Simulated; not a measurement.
# What MP2 and CCSD(T) cost for C4H7AlF3N

C4H7AlF3N (SMILES [F][AlH2-][N+]#CCCC(F)F) has 16 atoms, and is taken here as neutral and with spin multiplicity 3, which need not be its ground state. A run at the CCSD(T)/def2-SVP level (165 basis functions) needed 4.7 min, on 2 threads of an Intel Xeon 6975P-C (Granite Rapids). Every run below took under five minutes.

Neighbour distances include: Al–F 1.68 Å, Al–N 1.78 Å, C–F 1.37 Å, C–N 1.24 Å. Single points, run with an electronic-structure code. Settings: unrestricted. Each one ran with 2 threads of an Intel Xeon 6975P-C (Granite Rapids).
- MP2 (def2-TZVPP, 388 functions; 13 frozen orbitals): 43 s; energy −752.08037 hartree, correlation energy −1.66106 hartree
- CCSD(T) (def2-SVP, 165 functions; 13 frozen orbitals): 4.7 min; energy −751.11444 hartree, correlation energy −1.39639 hartree

No cost ratio is given, since the runs differ in settings.

The CCSD(T)/def2-SVP run was launched with `dft run input.yaml --threads 2 --pin off --max-ram 5220MiB --events-out events.jsonl --progress --plain --runs-dir runs`.

Times are wall-clock times, each measured once on a shared host, where other jobs can slow it. The times of the program are those of a development build of December 2026. Unless noted, its times include a search for a lower state from other starts. The results hold for the settings shown, and need not be converged.
